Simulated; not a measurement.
# Si5N3: results and run times by method

The system is a crystal of composition Si5N3. A run at the r²SCAN level (16 atoms, 12×12×1 k mesh) finished in 61 s, on 1 thread of an Intel Xeon Platinum 8259CL (Cascade Lake). Every run below took under five minutes.

Cell: 16 atoms, space group P-3m1, edges of 2.881, 2.881 and 31.492 Å, angles of 90°, 90° and 120°, 14.15 Å³ per atom. Single points with forces and stress, computed with an electronic-structure code. Settings: a 12×12×1 k mesh; no spin polarisation. Hardware for each run: 1 thread of an Intel Xeon Platinum 8259CL (Cascade Lake).
- PBE (plane waves to 420 eV with PAW): 26 s; no gap, pressure 0.0 GPa, largest force 0.023 eV/Å
- r²SCAN (plane waves to 500 eV with PAW): 61 s; no gap, pressure −3.2 GPa, largest force 0.413 eV/Å

No ratio is drawn from the two times, since the runs differ in settings.

The r²SCAN run was launched with `dft run input.yaml --threads 1 --pin off --max-ram 2560MiB --backend cpu --events-out ev --progress --plain --runs-dir out`.

Each time is the wall time of a single run on a shared host, where other jobs can slow it. The program was a development build of December 2026, and later builds may differ in speed. The results hold for the settings shown, and need not be converged.
